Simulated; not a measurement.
# SiNH7SO at 12 levels of theory: results, times and hardware

SiNH7SO has 11 atoms, and is taken here as neutral and with spin multiplicity 1. A run at the CCSD(T)/def2-TZVPP level (244 basis functions) took 98 s, on 4 threads of an Arm Neoverse V2.

Neighbour distances include: Si–S 2.16 Å, Si–O 1.66 Å, S–H 1.34 Å, Si–H 1.48 Å. No bond of normal length joins SiH4SO and NH3, which come within 2.58 Å. The geometry need not be a minimum. Single points, run with an electronic-structure code. Each run used 4 threads of an Arm Neoverse V2.

| Method | Basis | Energy (hartree) | Correlation energy (hartree) | HOMO–LUMO gap (eV) | Wall time | Notes |
| --- | --- | --- | --- | --- | --- | --- |
| BLYP-D4 | def2-TZVPP (244 functions) | −822.00131 | – | – | 1.6 s |  |
| PBE-D4 | def2-TZVPP (244 functions) | −821.56174 | – | – | 1.6 s |  |
| B97M-V | def2-TZVPP (244 functions) | −821.82455 | – | – | 6.5 s |  |
| r²SCAN-D4 | def2-TZVPP (244 functions) | −821.91211 | – | – | 3.3 s |  |
| HF | STO-3G (35 functions) | −810.42155 | – | – | 0.10 s |  |
| B3LYP-D4 | def2-TZVPP (244 functions) | −822.09190 | – | – | 2.2 s |  |
| PBE0-D4 | def2-TZVPP (244 functions) | −821.62989 | – | 7.42 | 2.4 s |  |
| ωB97M-V | def2-TZVPP (244 functions) | −821.93307 | – | – | 7.0 s |  |
| PBE-QIDH | def2-TZVPP (244 functions) | −821.44054 | – | – | 4.3 s | 12 frozen orbitals |
| MP2 | def2-QZVPP (464 functions) | −820.89391 | −0.85343 | – | 17 s | 12 frozen orbitals |
| RPA@PBE | def2-TZVPP (244 functions) | −821.27384 | −1.31415 | – | 4.0 s | 12 frozen orbitals |
| CCSD(T) | def2-TZVPP (244 functions) | −820.88112 | −0.86781 | – | 98 s | 12 frozen orbitals |

On like hardware and at like settings, PBE-QIDH/def2-TZVPP took about 2.7 times as long as PBE-D4/def2-TZVPP, RPA@PBE/def2-TZVPP about 2.5 times and CCSD(T)/def2-TZVPP about 61 times. No ratio to PBE-D4/def2-TZVPP is drawn for MP2/def2-QZVPP, since the runs differ in settings.

The CCSD(T)/def2-TZVPP run was launched with `dft run in.yaml --threads 4 --pin off --events-out ev --progress --plain --max-ram 9574MiB`.

Each time is the wall time of a single run on a shared host, where other jobs can slow it. The program was a development build of December 2026, and later builds may differ in speed. Unless noted, its times include a search for a lower state from other starts. Results belong to these settings; their convergence is not shown here.
